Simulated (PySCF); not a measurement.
How long does PBE0 take for C6H9NS?

C6H9NS (SMILES CC(C)c1ccsn1) has 17 atoms, and is taken here as neutral and with spin multiplicity 1. An NMR calculation at the PBE0/pcSseg-0 level (94 basis functions) needed 9.5 s in PySCF, on 1 thread of an Arm Neoverse V1. Every run below took under a minute.

Neighbour distances include: N–S 1.63 Å, C–S 1.71 Å, C–N 1.31 Å, C–C 1.36 to 1.53 Å. NMR calculations, run with PySCF 2.14.0 (with in-house routines). Settings: density fitting. Each one ran with 1 thread of an Arm Neoverse V1.

Method     Basis                      Mean C shielding (ppm)  Mean H shielding (ppm)  HOMO–LUMO gap (eV)  Wall time  Notes
BHandHLYP  6-31++G** (202 functions)  110.0                   28.87                   8.39                32 s       continuum solvent, chloroform; also field gradients
PBE0       pcSseg-0 (94 functions)    100.1                   30.16                   6.87                9.5 s

No ratio is drawn from the two times, since the runs differ in settings.

Each time is the wall time of a single run on a shared host, where other jobs can slow it. Results belong to these settings; their convergence is not shown here.
